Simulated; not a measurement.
# What PBE and r²SCAN cost for Ag2HgGeS4

The system is a crystal of composition Ag2HgGeS4. A run at the r²SCAN level (8 atoms, 6×6×6 k mesh) took 31 s, on 2 threads of an Arm Neoverse V2. Every run below took under a minute.

Cell: 8 atoms, space group I-42m, edges of 7.068 Å, angles of 133°, 133° and 68.6°, 23.15 Å³ per atom. Single points with forces and stress, computed with an electronic-structure code. Settings: a 6×6×6 k mesh; no spin polarisation. Hardware for each run: 2 threads of an Arm Neoverse V2.
- PBE (plane waves to 420 eV with PAW; also bands on a path): 17 s; gap 0.23 eV, pressure 1.9 GPa, largest force 0.276 eV/Å
- r²SCAN (plane waves to 500 eV with PAW): 31 s; gap 0.54 eV, pressure 0.0 GPa, largest force 0.003 eV/Å

No ratio is drawn from the two times, since the runs differ in settings.

The r²SCAN run was launched with `dft run input.yaml --threads 2 --pin off --max-ram 3686MiB --backend cpu --events-out ev --progress --plain --runs-dir out`.

Times are wall-clock times, each measured once on a shared host, where other jobs can slow it. The times of the program are those of a development build of December 2026. Gaps are read on the k mesh, which can miss the band edges. The results hold for the settings shown, and need not be converged.
